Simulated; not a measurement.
C6H9Cl at 2 levels of theory: results, times and hardware

C6H9Cl (SMILES CC1C2CCC12Cl) has 16 atoms, and is taken here as neutral and with spin multiplicity 1. A run at the r²SCAN-D4/def2-SVP level (147 basis functions) took 1.9 s, on 4 threads of an Arm Neoverse V2. Every run below took under ten seconds.

Neighbour distances: C–Cl 1.74 Å, C–C 1.50 to 1.55 Å, C–H 1.08 to 1.09 Å. Single points, computed with an electronic-structure code. Hardware for each run: 4 threads of an Arm Neoverse V2.

Method     Basis                     Energy (hartree)  Wall time  Notes
r²SCAN-D4  def2-SVP (147 functions)  −693.71371        1.9 s      no search from other starts
HF         STO-3G (48 functions)     −684.21591        0.18 s

No cost ratio is given, since the runs differ in settings.

The r²SCAN-D4/def2-SVP run was launched with:
    dft run input.yaml --threads 4 --pin off --max-ram 7830MiB --events-out events.jsonl --progress --plain --runs-dir runs

Times are wall-clock times, each measured once on a shared host, where other jobs can slow it. The times of the program are those of a development build of December 2026. Unless noted, its times include a search for a lower state from other starts. The results hold for the settings shown, and need not be converged.
